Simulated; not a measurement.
# C3H7F2In at 11 levels of theory: results, times and hardware

C3H7F2In (SMILES C[CH](C)[In]([F])[F]) has 13 atoms, and is taken here as neutral and with spin multiplicity 1. A run at the CCSD(T)/def2-SVP level (131 basis functions) took 29 s, on 4 threads of an Arm Neoverse V1. Every run below took under a minute.

Neighbour distances: In–F 1.95 Å, In–C 2.16 Å, C–C 1.52 Å, C–H 1.09 to 1.10 Å. Single points, run with an electronic-structure code. Settings: core potential. Hardware for each run: 4 threads of an Arm Neoverse V1.

| Method | Basis | Energy (hartree) | Correlation energy (hartree) | HOMO–LUMO gap (eV) | Dipole (D) | Wall time | Notes |
| --- | --- | --- | --- | --- | --- | --- | --- |
| LDA | def2-TZVPP (303 functions) | −505.83589 | – | 4.37 | – | 2.1 s |  |
| revPBE-D4 | def2-TZVPP (303 functions) | −508.52469 | – | 4.51 | – | 3.1 s |  |
| B97M-V | def2-TZVPP (303 functions) | −508.48469 | – | 4.77 | – | 17 s |  |
| r²SCAN-D4 | def2-TZVPP (303 functions) | −508.47024 | – | 4.93 | 5.24 | 7.5 s | also forces |
| HSE06-D4 | def2-TZVPP (303 functions) | −508.20241 | – | 5.80 | – | 7.0 s |  |
| PBE0-D4 | def2-TZVPP (303 functions) | −508.21982 | – | 6.56 | – | 6.0 s |  |
| ωB97X-V | def2-TZVPP (303 functions) | −508.43132 | – | 10.82 | – | 16 s |  |
| PBE-QIDH | def2-TZVPP (303 functions) | −507.97036 | – | – | – | 12 s | 9 frozen orbitals |
| MP2 | def2-TZVPP (303 functions) | −507.27514 | −1.31955 | – | – | 7.5 s | 9 frozen orbitals |
| RPA@PBE | def2-TZVPP (303 functions) | −507.90705 | −2.03734 | – | – | 13 s | 9 frozen orbitals |
| CCSD(T) | def2-SVP (131 functions) | −506.52767 | −0.96693 | – | – | 29 s | 9 frozen orbitals |

With matching settings and hardware, PBE-QIDH/def2-TZVPP took about 5.6 times as long as LDA/def2-TZVPP, MP2/def2-TZVPP about 3.6 times and RPA@PBE/def2-TZVPP about 6.3 times. No ratio to LDA/def2-TZVPP is drawn for r²SCAN-D4/def2-TZVPP or CCSD(T)/def2-SVP, since the runs differ in settings.

The CCSD(T)/def2-SVP run was launched with `dft run in.yaml --threads 4 --pin off --events-out ev --progress --plain --max-ram 11315MiB`.

Each time is the wall time of a single run on a shared host, where other jobs can slow it. The program was a development build of December 2026, and later builds may differ in speed. Unless noted, its times include a search for a lower state from other starts. The results hold for the settings shown, and need not be converged.
